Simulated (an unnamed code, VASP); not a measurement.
# How long does r²SCAN take for Mg2GeSe3?

The system is a crystal of composition Mg2GeSe3. A relaxation of cell and atoms at the r²SCAN+rVV10 level (6 atoms, 6×6×6 k mesh) took 3.6 min in the unnamed code, on 2 threads of an AMD EPYC 7R13 (Zen 3).

Starting cell: 6 atoms, space group Imm2, edges of 7.522 Å, angles of 147.4°, 58.2° and 133.2°, 27.67 Å³ per atom. Relaxation of cell and atoms, run with the unnamed code. Settings: plane waves to 500 eV with PAW; a 6×6×6 k mesh; no spin polarisation. r²SCAN+rVV10 took 3.6 min on 2 threads of an AMD EPYC 7R13 (Zen 3). Result: relaxed volume 27.65 Å³/atom, gap 1.36 eV.

The cell is the same as at the start above. Single point with forces and stress, computed with VASP 6.6.1. Settings: plane waves to 600 eV with PAW (Ge_d, Mg, Se); a 6×6×6 k mesh; no spin polarisation; PBEsol. Result: gap 1.06 eV, pressure 0.0 GPa, largest force 0.013 eV/Å.

The r²SCAN+rVV10 run was launched with `dft run input.yaml --threads 2 --pin off --max-ram 29491MiB --backend cpu --events-out ev --progress --plain --runs-dir out`.

Each time is the wall time of a single run on a shared host, where other jobs can slow it. The times of the unnamed code are those of a development build of December 2026. Gaps are read on the k mesh, which can miss the band edges. The results hold for the settings shown, and need not be converged.
